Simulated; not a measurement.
# TiH2OF4 at 2 levels of theory: results, times and hardware

TiH2OF4 has 8 atoms, and is taken here as neutral and with spin multiplicity 1. A geometry optimisation at the PBE0-D4/def2-mTZVP level (139 basis functions) took 38 s, on 4 threads of an Intel Xeon Platinum 8259CL (Cascade Lake). Every run below took under a minute.

Neighbour distances at the start: Ti–F 1.74 to 1.80 Å, O–H 0.96 to 0.98 Å. No bond of normal length joins TiF4 and H2O, which come within 2.13 Å. Geometry optimisation, computed with an electronic-structure code. Settings: def2-mTZVP (139 functions). PBE0-D4 took 38 s on 4 threads of an Intel Xeon Platinum 8259CL (Cascade Lake). Result: energy −1325.11072 hartree, dipole 4.19 D.

Neighbour distances at the start: Ti–F 1.74 to 1.80 Å, O–H 0.98 to 0.99 Å. No bond of normal length joins TiF4 and H2O, which come within 2.12 Å. Geometry optimisation, run with an electronic-structure code. Settings: def2-SVP (111 functions). revPBE-D4 took 11 s on 4 threads of an Arm Neoverse V2. Result: energy −1324.86175 hartree, dipole 3.70 D.

The PBE0-D4/def2-mTZVP run was launched with `dft run input.yaml --threads 4 --pin off --max-ram 5120MiB --backend cpu --events-out ev --progress --plain --runs-dir out`.

Each time is the wall time of a single run on a shared host, where other jobs can slow it. The program was a development build of December 2026, and later builds may differ in speed. Unless noted, its times include a search for a lower state from other starts. The results hold for the settings shown, and need not be converged.
